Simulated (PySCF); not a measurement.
# The cost of calculations on C4H5O

C4H5O (SMILES [OH+]=CC1C=C1) has 10 atoms, and is taken here with a charge of +1 and with spin multiplicity 1. A run at the PBE0-D3(BJ)/def2-TZVP level (185 basis functions) took 18 s in PySCF, on 1 thread of an Intel Xeon at 2.5 GHz. Every run below took under a minute.

Neighbour distances: C–O 1.27 Å, C–C 1.28 to 1.54 Å, O–H 0.98 Å, C–H 1.09 to 1.10 Å. Single points, run with PySCF 2.14.0 (with in-house routines). Settings: density fitting. Each run used 1 thread of an Intel Xeon at 2.5 GHz.
- BLYP-D3(BJ) (aug-pcseg-1, 160 functions): 29 s; energy −230.17984 hartree, HOMO–LUMO gap 3.86 eV
- M06-2X (def2-SV(P), 80 functions): 11 s; energy −229.98235 hartree, HOMO–LUMO gap 8.49 eV
- PBE0-D3(BJ) (def2-TZVP, 185 functions): 18 s; energy −230.09888 hartree, HOMO–LUMO gap 6.12 eV

No ratio to BLYP-D3(BJ)/aug-pcseg-1 is drawn for M06-2X/def2-SV(P) or PBE0-D3(BJ)/def2-TZVP, since the runs differ in settings.

Each time is the wall time of a single run on a host shared with other jobs, which makes it rough. Results belong to these settings; their convergence is not shown here.
